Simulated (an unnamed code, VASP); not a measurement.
# Timings for Si5H12O3: PBE, HSE06 and more

The system is Si5H12O3 in a periodic box. A run at the HSE06 level (20 atoms, 1×1×1 k mesh) needed 50 s in the unnamed code, on 8 threads of an AMD EPYC (Zen 3).

Cell: 20 atoms, edges of 15.000 Å, angles of 90°. Single points with forces, computed with the unnamed code. Settings: a 1×1×1 k mesh; no spin polarisation. Hardware for each run: 8 threads of an AMD EPYC (Zen 3).

| Method | Basis | Gap (eV) | Largest force (eV/Å) | Wall time |
| --- | --- | --- | --- | --- |
| LDA | PAW, 420 eV | 5.43 | 0.516 | 5.8 s |
| PBE | PAW, 420 eV | 5.58 | 0.006 | 7.5 s |
| r²SCAN | PAW, 500 eV | 6.32 | 0.348 | 51 s |
| HSE06 | PAW, 420 eV | 6.81 | 0.441 | 50 s |

At the same numerical settings on the same kind of machine, HSE06 took about 6.6 times as long as PBE. No ratio to PBE is drawn for r²SCAN, since the runs differ in settings. The gap is 1.23 eV wider with HSE06 than with PBE.

The cell is the same as above. Single points with forces and stress, computed with VASP 6.6.1. Settings: a 1×1×1 k mesh; no spin polarisation. Each run used 1 MPI rank on an Intel Xeon.

| Method | Basis | Gap (eV) | Largest force (eV/Å) | Notes |
| --- | --- | --- | --- | --- |
| PBE | PAW (H, O, Si), 520 eV | 5.58 | 0.056 |  |
| r²SCAN | PAW (H, O, Si), 580 eV | 6.32 | 0.305 |  |
| HSE06 | PAW (H, O, Si), 520 eV | 6.82 | 0.384 | PRECFOCK = Fast |

From PBE to HSE06 the gap goes from 5.58 to 6.82 eV.

The HSE06 (unnamed code) run was launched with `dft run input.yaml --threads 8 --pin off --max-ram 32768MiB --backend cpu --events-out ev --progress --plain --runs-dir out`.

Times are wall-clock times, each measured once on a shared host, where other jobs can slow it. The times of the unnamed code are those of a development build of December 2026. Gaps lie between the cell's highest filled and lowest empty level on the k mesh. The results hold for the settings shown, and need not be converged.
